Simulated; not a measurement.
# How long does r²SCAN take for MgAlNO2?

MgAlNO2 (SMILES [N-]=[O+][Al]1[O][Mg]1) has 5 atoms, and is taken here as neutral and with spin multiplicity 1. A run at the r²SCAN-D4/def2-SVP level (78 basis functions) needed 3.9 s, on 1 thread of an Arm Neoverse V2.

Neighbour distances: Mg–Al 2.59 Å, Al–O 1.64 to 1.72 Å, Mg–O 1.74 Å, N–O 1.26 Å. Single points, run with an electronic-structure code. Hardware for each run: 1 thread of an Arm Neoverse V2.

| Method | Basis | Energy (hartree) | Wall time | Notes |
| --- | --- | --- | --- | --- |
| r²SCAN-D4 | def2-SVP (78 functions) | −647.13132 | 3.9 s | no search from other starts |
| HF | STO-3G (33 functions) | −637.30100 | 0.36 s |  |

No ratio is drawn from the two times, since the runs differ in settings.

The r²SCAN-D4/def2-SVP run was launched with `dft run input.yaml --threads 1 --pin off --max-ram 2610MiB --events-out events.jsonl --progress --plain --runs-dir runs`.

Times are wall-clock times, each measured once on a host shared with other jobs, which makes it rough. The times of the program are those of a development build of December 2026. Unless noted, its times include a search for a lower state from other starts. The results hold for the settings shown, and need not be converged.
